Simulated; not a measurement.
# GeSi2H5: results and run times by method

GeSi2H5 (SMILES [SiH2]=[GeH][SiH2+]) has 8 atoms, and is taken here with a charge of +1 and with spin multiplicity 1. A run at the r²SCAN-D4/def2-SVP level (93 basis functions) finished in 1.5 s, on 2 threads of an Intel Xeon Platinum 8259CL (Cascade Lake). Every run below took under ten seconds.

Neighbour distances: Ge–Si 2.42 Å, Ge–H 1.60 Å, Si–H 1.47 to 1.48 Å. Single points, computed with an electronic-structure code. Each one ran with 2 threads of an Intel Xeon Platinum 8259CL (Cascade Lake).
- r²SCAN-D4 (def2-SVP, 93 functions; no search from other starts): 1.5 s; energy −2658.11162 hartree, HOMO–LUMO gap 2.13 eV
- HF (STO-3G, 41 functions): 0.24 s; energy −2625.59431 hartree

No cost ratio is given, since the runs differ in settings.

The r²SCAN-D4/def2-SVP run was launched with `dft run input.yaml --threads 2 --pin off --max-ram 4350MiB --events-out events.jsonl --progress --plain --runs-dir runs`.

Each time is the wall time of a single run on a shared host, where other jobs can slow it. The times of the program are those of a development build of December 2026. Unless noted, its times include a search for a lower state from other starts. The results hold for the settings shown, and need not be converged.
